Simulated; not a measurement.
# What PBE and CCSD(T) cost for InH3SO

InH3SO (SMILES [OH][InH][SH]) has 6 atoms, and is taken here as neutral and with spin multiplicity 1. A run at the CCSD(T)/def2-QZVPP level (299 basis functions) needed 3.9 s, on one NVIDIA H100 GPU and 2 threads of an AMD EPYC 7R13 (Zen 3). Every run below took under ten seconds.

Neighbour distances include: In–S 2.37 Å, In–O 1.98 Å, In–H 1.70 Å, S–H 1.34 Å. Single points, computed with an electronic-structure code. Settings: core potential.

| Method | Basis | Energy (hartree) | Correlation energy (hartree) | HOMO–LUMO gap (eV) | Dipole (D) | Wall time | Hardware | Notes |
| --- | --- | --- | --- | --- | --- | --- | --- | --- |
| PBE-D4 | def2-TZVPP (165 functions) | −665.19785 | – | 4.36 | 1.99 | 2.1 s | 2 threads, AMD EPYC 7R13 (Zen 3) | also forces |
| r²SCAN-D4 | def2-TZVPP (165 functions) | −665.45378 | – | 4.90 | 2.13 | 3.8 s | 2 threads, AMD EPYC 7R13 (Zen 3) | also forces |
| B3LYP-D4 | def2-TZVPP (165 functions) | −665.53936 | – | 5.75 | 2.13 | 3.1 s | 2 threads, AMD EPYC 7R13 (Zen 3) | also forces |
| PBE0-D4 | def2-TZVPP (165 functions) | −665.22699 | – | 6.27 | – | 2.1 s | 2 threads, AMD EPYC 7R13 (Zen 3) |  |
| ωB97M-V | def2-TZVPP (165 functions) | −665.34315 | – | 9.92 | 2.25 | 6.5 s | 2 threads, AMD EPYC 7R13 (Zen 3) | also forces |
| B2PLYP | def2-TZVPP (165 functions) | −665.05498 | – | – | – | 4.1 s | 2 threads, AMD EPYC 7R13 (Zen 3) | 10 frozen orbitals |
| CCSD(T) | def2-TZVPP (165 functions) | −664.19751 | −0.75686 | – | – | 2.1 s | 1 × NVIDIA H100 + 2 threads, AMD EPYC 7R13 (Zen 3) | 10 frozen orbitals |
| CCSD(T) | def2-QZVPP (299 functions) | −664.41844 | −0.96106 | – | – | 3.9 s | 1 × NVIDIA H100 + 2 threads, AMD EPYC 7R13 (Zen 3) | 10 frozen orbitals |

No ratio to PBE-D4/def2-TZVPP is drawn for the higher levels, because of different hardware or settings or possibly different loads on the hosts.

The CCSD(T)/def2-QZVPP run was launched with `dft run in.yaml --threads 2 --pin off --events-out ev --progress --plain --max-ram 20480MiB --backend cuda --devices 0, --max-vram 18GiB`.

Each time is the wall time of a single run on a host shared with other jobs, which makes it rough. Other jobs may have used the GPU too. The times of the program are those of a development build of December 2026. Unless noted, its times include a search for a lower state from other starts. The results hold for the settings shown, and need not be converged.
